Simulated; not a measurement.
# Timings for BSiH4Cl2F: r²SCAN and B3LYP

BSiH4Cl2F has 9 atoms, and is taken here as neutral and with spin multiplicity 1. A geometry optimisation at the B3LYP-D4/def2-SVP level (102 basis functions) finished in 26 s, on 2 threads of an Intel Xeon 6975P-C (Granite Rapids).

Neighbour distances at the start: B–Cl 1.75 Å, B–F 1.36 Å, Si–H 1.45 to 1.49 Å. No bond of normal length joins BCl2F and SiH4, which come within 2.19 Å. Geometry optimisation, run with an electronic-structure code. Settings: def2-SVP (102 functions). B3LYP-D4 took 26 s on 2 threads of an Intel Xeon 6975P-C (Granite Rapids). Result: energy −1336.70454 hartree, dipole 0.30 D.

Neighbour distances at the start: B–Cl 1.75 to 1.82 Å, B–F 1.33 Å, Si–H 1.48 to 1.50 Å. No bond of normal length joins BCl2F and SiH4, which come within 2.10 Å. Geometry optimisation, run with an electronic-structure code. Settings: cc-pVDZ (102 functions). r²SCAN took 38 s on 4 threads of an Arm Neoverse V2. Result: energy −1336.97362 hartree, dipole 0.14 D.

The B3LYP-D4/def2-SVP run was launched with `dft run input.yaml --threads 2 --pin off --max-ram 3072MiB --backend cpu --events-out ev --progress --plain --runs-dir out`.

Times are wall-clock times, each measured once on a shared host, where other jobs can slow it. The times of the program are those of a development build of December 2026. Unless noted, its times include a search for a lower state from other starts. The results hold for the settings shown, and need not be converged.
